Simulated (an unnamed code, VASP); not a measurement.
# HCl at 7 levels of theory: results, times and hardware

The system is a crystal of composition HCl. A run at the G₀W₀@PBE level (2 atoms, 6×6×6 k mesh) needed 13 min in the unnamed code, on 2 threads of an Arm Neoverse V2.

Cell: 2 atoms, space group I4/mmm, edges of 4.820, 3.736 and 3.736 Å, angles of 80.3°, 49.8° and 49.8°, 17.78 Å³ per atom. Single points, run with the unnamed code. Settings: no spin polarisation.

| Method | Basis | k mesh | Gap (eV) | Pressure (GPa) | Wall time | Hardware | Notes |
| --- | --- | --- | --- | --- | --- | --- | --- |
| PBE | PAW, 420 eV | 6×6×6 | 2.52 | 1.8 | 0.34 s | 4 threads, Arm Neoverse V2 | also forces and stress |
| r²SCAN | PAW, 500 eV | 10×10×10 | 2.95 | 0.5 | 2.8 s | 2 threads, Intel Xeon 6975P-C (Granite Rapids) | also forces, stress and bands on a path |
| HSE06 | PAW, 420 eV | 6×6×6 | 3.91 | 1.0 | 37 s | 2 threads, Intel Xeon 6975P-C (Granite Rapids) | also forces, stress, bands on a path and fields on a grid |
| HSE06 | PAW, 420 eV | 6×6×6 | 3.91 | 1.0 | 23 s | 1 × NVIDIA H100 + 2 threads, AMD EPYC 7R13 (Zen 3) | also forces, stress and bands on a path |
| PBE0 | PAW, 420 eV | 6×6×6 | 4.66 | 1.0 | 39 s | 2 threads, Intel Xeon 6975P-C (Granite Rapids) | also forces, stress and bands on a path |
| G₀W₀@HSE06 | PAW, 420 eV | 6×6×6 | 5.47 | – | 4.1 min | 2 threads, Arm Neoverse V2 | 133 empty bands; screening to 140 eV; contour deformation |
| G₀W₀@LDA | PAW, 420 eV | 6×6×6 | 4.89 | – | 3.0 min | 2 threads, Arm Neoverse V2 | 133 empty bands; screening to 140 eV; contour deformation |
| G₀W₀@PBE | PAW, 420 eV | 6×6×6 | 4.92 | – | 13 min | 2 threads, Arm Neoverse V2 | 245 empty bands; screening to 210 eV; contour deformation |

No ratio to PBE is drawn for the higher levels, since the runs differ in hardware and settings. From PBE to HSE06 (CPU) the gap goes from 2.52 to 3.91 eV. The 5.47 eV of G₀W₀@HSE06 is a quasiparticle gap; its starting point has 3.91 eV.

Starting cell: 2 atoms, space group Fmmm, edges of 3.912, 3.805 and 3.672 Å, angles of 63.1°, 60.1° and 56.8°, 19.21 Å³ per atom. Relaxations of cell and atoms, run with VASP 6.6.1. Settings: a 9×9×9 k mesh; no spin polarisation.

| Method | Basis | Relaxed volume (Å³/atom) | Gap (eV) | Hardware |
| --- | --- | --- | --- | --- |
| PBE | PAW (Cl, H), 520 eV | 20.62 | 2.79 | 1 MPI rank, Intel Xeon Platinum 8259CL (Cascade Lake) |
| r²SCAN | PAW (Cl, H), 550 eV | 18.60 | 3.12 | 1 MPI rank, Intel Xeon |

The G₀W₀@PBE run was launched with `dft run input.yaml --threads 2 --pin off --max-ram 3686MiB --backend cpu --events-out ev --progress --plain --runs-dir out`.

Times are wall-clock times, each measured once on a host shared with other jobs, which makes it rough. Other jobs may have used the GPU too. The times of the unnamed code are those of a development build of December 2026. Gaps are read on the k mesh, which can miss the band edges. The results hold for the settings shown, and need not be converged.
